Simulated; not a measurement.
# How long does r²SCAN take for C4H8OSi2?

C4H8OSi2 (SMILES OC1=CC=C([SiH3])[SiH2]1) has 15 atoms, and is taken here as neutral and with spin multiplicity 1. A run at the r²SCAN-D4/def2-SVP level (146 basis functions) finished in 4.5 s, on 2 threads of an Arm Neoverse V1. Every run below took under ten seconds.

Neighbour distances include: Si–C 1.87 to 1.90 Å, C–O 1.36 Å, C–C 1.35 to 1.44 Å, Si–H 1.46 to 1.47 Å. Single points, run with an electronic-structure code. Hardware for each run: 2 threads of an Arm Neoverse V1.

| Method | Basis | Energy (hartree) | HOMO–LUMO gap (eV) | Wall time | Notes |
| --- | --- | --- | --- | --- | --- |
| r²SCAN-D4 | def2-SVP (146 functions) | −810.86434 | 3.06 | 4.5 s | no search from other starts |
| HF | STO-3G (51 functions) | −799.28121 | – | 0.36 s |  |

No cost ratio is given, since the runs differ in settings.

The r²SCAN-D4/def2-SVP run was launched with `dft run input.yaml --threads 2 --pin off --max-ram 5220MiB --events-out events.jsonl --progress --plain --runs-dir runs`.

Each time is the wall time of a single run on a host shared with other jobs, which makes it rough. The times of the program are those of a development build of December 2026. Unless noted, its times include a search for a lower state from other starts. Results belong to these settings; their convergence is not shown here.
